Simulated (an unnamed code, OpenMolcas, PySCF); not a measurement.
# How long does CCSD(T) take for C2HBF2?

C2HBF2 (SMILES C#CB(F)F) has 6 atoms, and is taken here as neutral and with spin multiplicity 3, which need not be its ground state. A run at the CCSD(T)/def2-SVPD level (114 basis functions) needed 5.0 min in the unnamed code, on 1 thread of an Arm Neoverse V1.

Neighbour distances: B–F 1.32 Å, C–C 1.20 Å, B–C 1.52 Å, C–H 1.07 Å. Single points, computed with the unnamed code. Settings: def2-SVPD (114 functions); unrestricted. Hardware for each run: 1 thread of an Arm Neoverse V1.

| Method | Energy (hartree) | Correlation energy (hartree) | Wall time | Notes |
| --- | --- | --- | --- | --- |
| BLYP | −300.97105 | – | 32 s |  |
| PBE | −300.69268 | – | 27 s |  |
| r²SCAN | −300.87415 | – | 92 s |  |
| HF | −299.58000 | – | 20 s |  |
| B3LYP | −301.02600 | – | 41 s |  |
| PBE0 | −300.70162 | – | 36 s |  |
| ωB97M-V | −300.92832 | – | 6.0 min |  |
| B2PLYP | −300.76793 | – | 53 s | 5 frozen orbitals |
| MP2 | −300.24364 | −0.66364 | 20 s | 5 frozen orbitals |
| RPA@PBE | −300.57304 | −1.04102 | 54 s | 5 frozen orbitals |
| CCSD(T) | −300.29663 | −0.71662 | 5.0 min | 5 frozen orbitals |

No ratio to PBE is drawn for the higher levels, because of different settings or searches for a lower state. MP2 gives 93 % of the correlation energy of CCSD(T).

The geometry is the same as above. Single points, run with OpenMolcas 26.06. Settings: def2-SVPD (114 functions); unrestricted. Hardware for each run: 1 thread of an Intel Xeon Platinum 8259CL (Cascade Lake).

| Method | Energy (hartree) | Dipole (D) |
| --- | --- | --- |
| PBE | −300.69268 | 3.36 |
| r²SCAN | −300.87416 | 3.38 |
| HF | −299.56302 | 3.95 |
| PBE0 | −300.68758 | 3.87 |

The geometry is the same as above. Single points, computed with PySCF 2.14.0. Settings: def2-SVPD (114 functions); unrestricted. Each run used 1 thread of an Arm Neoverse V2.

| Method | Energy (hartree) | Dipole (D) |
| --- | --- | --- |
| PBE | −300.68066 | 3.53 |
| r²SCAN | −300.85798 | 3.79 |
| PBE0 | −300.68758 | 3.87 |

The CCSD(T) run was launched with `dft run input.yaml --threads 1 --pin off --max-ram 3480MiB --events-out events.jsonl --progress --plain --runs-dir runs`.

Each time is the wall time of a single run on a shared host, where other jobs can slow it. The times of the unnamed code are those of a development build of December 2026. Unless noted, its times include a search for a lower state from other starts. Results belong to these settings; their convergence is not shown here.
